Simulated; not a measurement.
# The cost of calculations on Zn8Se3S5

The system is a periodic cell of composition Zn8Se3S5. A run at the HSE06 level (64 atoms, 1×1×1 k mesh) needed 32 s, on one NVIDIA GB300 GPU and 8 threads of an Arm Neoverse V2.

Cell: 64 atoms, space group P1, edges of 10.919 Å, angles of 90°, 20.34 Å³ per atom. Single point with forces, populations and analysis of states, computed with an electronic-structure code. Settings: plane waves to 420 eV with PAW; a 1×1×1 k mesh; no spin polarisation. HSE06 took 32 s on one NVIDIA GB300 GPU and 8 threads of an Arm Neoverse V2. Result: gap 3.01 eV, largest force 0.064 eV/Å.

Starting cell: 64 atoms, space group P1, edges of 10.923 Å, angles of 90°, 20.36 Å³ per atom. Relaxation of the atoms and part of the cell, computed with an electronic-structure code. Further output: populations. Settings: plane waves to 420 eV with PAW; a 1×1×1 shifted k mesh; no spin polarisation; symmetry off. PBEsol took 8.7 s on one NVIDIA GB300 GPU and 8 threads of an Arm Neoverse V2. Result: relaxed volume 20.34 Å³/atom, gap 2.70 eV.

The HSE06 run was launched with `dft run in.yaml --threads 8 --pin off --max-ram 118750MiB --runs-dir r --events-out ev --progress --plain --backend cuda --devices 0,`.

Times are wall-clock times, each measured once on a shared host, where other jobs can slow it. Other jobs may have used the GPU too. The times of the program are those of a development build of December 2026. Gaps are read on the k mesh, which can miss the band edges. The results hold for the settings shown, and need not be converged.
